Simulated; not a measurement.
# Ge2Bi2S at 2 levels of theory: results, times and hardware

The system is a crystal of composition Ge2Bi2S. A run at the r²SCAN level (5 atoms, 10×10×10 k mesh) finished in 96 s, on 1 thread of an Intel Xeon 6975P-C (Granite Rapids).

Cell: 5 atoms, space group Imm2, edges of 7.124 Å, angles of 144.5°, 64.2° and 128.4°, 32.52 Å³ per atom. Single points with forces and stress, computed with an electronic-structure code. Settings: a 10×10×10 k mesh; no spin polarisation. Hardware for each run: 1 thread of an Intel Xeon 6975P-C (Granite Rapids).

| Method | Basis | Gap (eV) | Pressure (GPa) | Largest force (eV/Å) | Wall time | Notes |
| --- | --- | --- | --- | --- | --- | --- |
| PBE | PAW, 420 eV | none | 0.0 | 0.008 | 3.7 min | also bands on a path, DOS, Bader charges and populations |
| r²SCAN | PAW, 500 eV | none | −1.5 | 0.270 | 96 s |  |

No cost ratio is given, since the runs differ in settings.

The r²SCAN run was launched with `dft run input.yaml --threads 1 --pin off --max-ram 2560MiB --backend cpu --events-out ev --progress --plain --runs-dir out`.

Each time is the wall time of a single run on a host shared with other jobs, which makes it rough. The program was a development build of December 2026, and later builds may differ in speed. The results hold for the settings shown, and need not be converged.
